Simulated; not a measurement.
# C2H5BrSeSi: results and run times by method

C2H5BrSeSi (SMILES C=C[Se][SiH2]Br) has 10 atoms, and is taken here as neutral and with spin multiplicity 1. A run at the CCSD(T)/def2-SVP level (135 basis functions) took 24 s, on 4 threads of an Arm Neoverse V1. Every run below took under a minute.

Neighbour distances include: Si–Br 2.25 Å, Si–Se 2.29 Å, C–Se 1.93 Å, C–C 1.33 Å. Single points, run with an electronic-structure code. Each one ran with 4 threads of an Arm Neoverse V1.
- MP2 (def2-TZVPP, 270 functions; 25 frozen orbitals): 8.4 s; energy −5340.91772 hartree, correlation energy −0.99211 hartree
- CCSD(T) (def2-SVP, 135 functions; 25 frozen orbitals): 24 s; energy −5340.01282 hartree, correlation energy −0.89377 hartree

No cost ratio is given, since the runs differ in settings.

Another geometry was used too. Neighbour distances include: Si–Br 2.21 Å, Si–Se 2.27 Å, C–Se 1.91 Å, C–C 1.32 Å. Single point, computed with an electronic-structure code. Settings: def2-SVP (135 functions); no search from other starts. r²SCAN-D4 took 2.1 s on 4 threads of an Arm Neoverse V1. Result: energy −5343.61610 hartree.

The CCSD(T)/def2-SVP run was launched with `dft run input.yaml --threads 4 --pin off --max-ram 7830MiB --events-out events.jsonl --progress --plain --runs-dir runs`.

Each time is the wall time of a single run on a host shared with other jobs, which makes it rough. The times of the program are those of a development build of December 2026. Unless noted, its times include a search for a lower state from other starts. Results belong to these settings; their convergence is not shown here.
